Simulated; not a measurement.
# C3H9BFN: results and run times by method

C3H9BFN (SMILES CCB(N)CF) has 15 atoms, and is taken here as neutral and with spin multiplicity 1. A geometry optimisation at the B3LYP/STO-3G level (39 basis functions) needed 93 s, on 1 thread of an Intel Xeon Platinum 8375C (Ice Lake). Every run below took under five minutes.

Neighbour distances at the start include: C–F 1.40 Å, C–C 1.47 Å, B–N 1.49 Å, B–C 1.59 to 1.62 Å. Geometry optimisations, computed with an electronic-structure code. Settings: STO-3G (39 functions).
- B3LYP: 93 s on 1 thread of an Intel Xeon Platinum 8375C (Ice Lake); energy −295.32733 hartree, dipole 2.92 D
- BHLYP-D4 (no search from other starts): 83 s on 1 thread of an Arm Neoverse V1; energy −295.21374 hartree, dipole 2.89 D

No cost ratio is given, since the runs differ in hardware and settings.

The B3LYP run was launched with `dft run input.yaml --threads 1 --pin off --max-ram 2048MiB --backend cpu --events-out ev --progress --plain --runs-dir out`.

Each time is the wall time of a single run on a shared host, where other jobs can slow it. The program was a development build of December 2026, and later builds may differ in speed. Unless noted, its times include a search for a lower state from other starts. Results belong to these settings; their convergence is not shown here.
